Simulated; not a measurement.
# How long does HSE06 take for Ca2NF?

The system is a crystal of composition Ca2NF. A run at the HSE06 level (8 atoms, 4×4×4 k mesh) needed 95 s, on 4 threads of an Arm Neoverse V1. Every run below took under five minutes.

Cell: 8 atoms, space group I4_1/amd, edges of 6.188 Å, angles of 133.6°, 133.6° and 67.8°, 15.28 Å³ per atom. Single points with forces, stress and bands on a path, computed with an electronic-structure code. Settings: no spin polarisation. Each run used 4 threads of an Arm Neoverse V1.

| Method | Basis | k mesh | Gap (eV) | Pressure (GPa) | Largest force (eV/Å) | Wall time |
| --- | --- | --- | --- | --- | --- | --- |
| PBE | PAW, 420 eV | 8×8×8 | 1.79 | 2.0 | 0.023 | 8.4 s |
| r²SCAN | PAW, 500 eV | 8×8×8 | 2.22 | 0.0 | 0.000 | 13 s |
| HSE06 | PAW, 420 eV | 4×4×4 | 2.82 | 0.5 | 0.070 | 95 s |
| PBE0 | PAW, 420 eV | 4×4×4 | 3.51 | 0.5 | 0.068 | 92 s |

No ratio to PBE is drawn for r²SCAN, HSE06 or PBE0, since the runs differ in settings.

Starting cell: 8 atoms, space group I4_1/amd, edges of 6.273 Å, angles of 133.9°, 133.9° and 67.2°, 15.74 Å³ per atom. Relaxation of cell and atoms, computed with an electronic-structure code. Settings: plane waves to 500 eV with PAW; a 6×6×6 k mesh; no spin polarisation. r²SCAN took 37 s on 4 threads of an Arm Neoverse V1. Result: relaxed volume 15.28 Å³/atom, gap 2.22 eV.

The HSE06 run was launched with `dft run input.yaml --threads 4 --pin off --max-ram 5529MiB --backend cpu --events-out ev --progress --plain --runs-dir out`.

Times are wall-clock times, each measured once on a shared host, where other jobs can slow it. The program was a development build of December 2026, and later builds may differ in speed. Gaps are read on the k mesh, which can miss the band edges. Results belong to these settings; their convergence is not shown here.
